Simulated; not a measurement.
# What HF and r²SCAN cost for BSiPH6O

BSiPH6O (SMILES BOP[SiH3]) has 10 atoms, and is taken here as neutral and with spin multiplicity 1. A run at the r²SCAN-D4/def2-SVP level (94 basis functions) finished in 2.0 s, on 2 threads of an AMD EPYC (Zen 3). Every run below took under ten seconds.

Neighbour distances include: Si–P 2.25 Å, P–O 1.66 Å, B–O 1.32 Å, P–H 1.41 Å. Single points, computed with an electronic-structure code. Each run used 2 threads of an AMD EPYC (Zen 3).

| Method | Basis | Energy (hartree) | Wall time | Notes |
| --- | --- | --- | --- | --- |
| r²SCAN-D4 | def2-SVP (94 functions) | −734.15329 | 2.0 s | no search from other starts |
| HF | STO-3G (34 functions) | −724.27379 | 0.29 s |  |

No cost ratio is given, since the runs differ in settings.

The r²SCAN-D4/def2-SVP run was launched with `dft run input.yaml --threads 2 --pin off --max-ram 4350MiB --events-out events.jsonl --progress --plain --runs-dir runs`.

Times are wall-clock times, each measured once on a shared host, where other jobs can slow it. The program was a development build of December 2026, and later builds may differ in speed. Unless noted, its times include a search for a lower state from other starts. The results hold for the settings shown, and need not be converged.
